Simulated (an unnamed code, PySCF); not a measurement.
The cost of calculations on C4H6ClFO2

C4H6ClFO2 (SMILES CC(F)(Cl)COC=O) has 14 atoms, and is taken here as neutral and with spin multiplicity 1. A run at the CCSD(T)/def2-SVP level (146 basis functions) took 47 s in the unnamed code, on 4 threads of an Arm Neoverse V1.

Neighbour distances include: C–Cl 1.82 Å, C–F 1.37 Å, C–O 1.20 to 1.43 Å, C–C 1.51 to 1.53 Å. Single points, computed with the unnamed code. Each run used 4 threads of an Arm Neoverse V1.

Method   Basis                       Energy (hartree)  Correlation energy (hartree)  Wall time  Notes
MP2      def2-TZVPP (343 functions)  −865.37789        −1.56539                      11 s       12 frozen orbitals
CCSD(T)  def2-SVP (146 functions)    −864.49265        −1.31963                      47 s       12 frozen orbitals

No ratio is drawn from the two times, since the runs differ in settings.

Another geometry was used too. Neighbour distances include: C–Cl 1.80 Å, C–F 1.37 Å, C–O 1.19 to 1.42 Å, C–C 1.52 to 1.53 Å. NMR calculation, computed with PySCF 2.14.0 (with in-house routines). Settings: pcSseg-1 (173 functions); density fitting; continuum solvent, acetone; PBE0. Result: mean C shielding 89.3 ppm, mean H shielding 27.59 ppm, HOMO–LUMO gap 8.62 eV.

Another geometry was used too. Neighbour distances include: C–Cl 1.79 Å, C–F 1.37 Å, C–O 1.19 to 1.42 Å, C–C 1.51 to 1.53 Å. Single point, run with the unnamed code. Settings: def2-SVP (146 functions); no search from other starts. r²SCAN-D4 took 2.3 s on 4 threads of an Arm Neoverse V1. Result: energy −865.84941 hartree.

The CCSD(T)/def2-SVP run was launched with:
    dft run input.yaml --threads 4 --pin off --max-ram 7830MiB --events-out events.jsonl --progress --plain --runs-dir runs

Times are wall-clock times, each measured once on a shared host, where other jobs can slow it. The times of the unnamed code are those of a development build of December 2026. Unless noted, its times include a search for a lower state from other starts. Results belong to these settings; their convergence is not shown here.
